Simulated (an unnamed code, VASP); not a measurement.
# What PBE and r²SCAN cost for TeS

The system is a crystal of composition TeS. A run at the r²SCAN level (2 atoms, 9×9×9 k mesh) took 1.9 min in VASP, with 1 MPI rank on an AMD EPYC (Zen 3).

Starting cell: 2 atoms, space group F-43m, edges of 4.503 Å, angles of 60°, 32.29 Å³ per atom. Relaxation of cell and atoms, run with the unnamed code. Settings: plane waves to 420 eV with PAW; a 16×16×16 k mesh; no spin polarisation; PBE. Result: relaxed volume 33.97 Å³/atom, no gap.

Another cell: 2 atoms, space group F-43m, edges of 4.422 Å, angles of 60°, 30.57 Å³ per atom. Single point, computed with VASP 6.6.1. Settings: plane waves to 550 eV with PAW (S, Te); a 9×9×9 k mesh; no spin polarisation. r²SCAN took 1.9 min with 1 MPI rank on an AMD EPYC (Zen 3). Result: no gap, pressure 3.9 GPa.

The time of r²SCAN includes a first step with PBE, which took 27 s.

Each step of the r²SCAN run was launched with `mpirun -np 1 vasp_std > vasp.out`.

Each time is the wall time of a single run on a host shared with other jobs, which makes it rough. The results hold for the settings shown, and need not be converged.
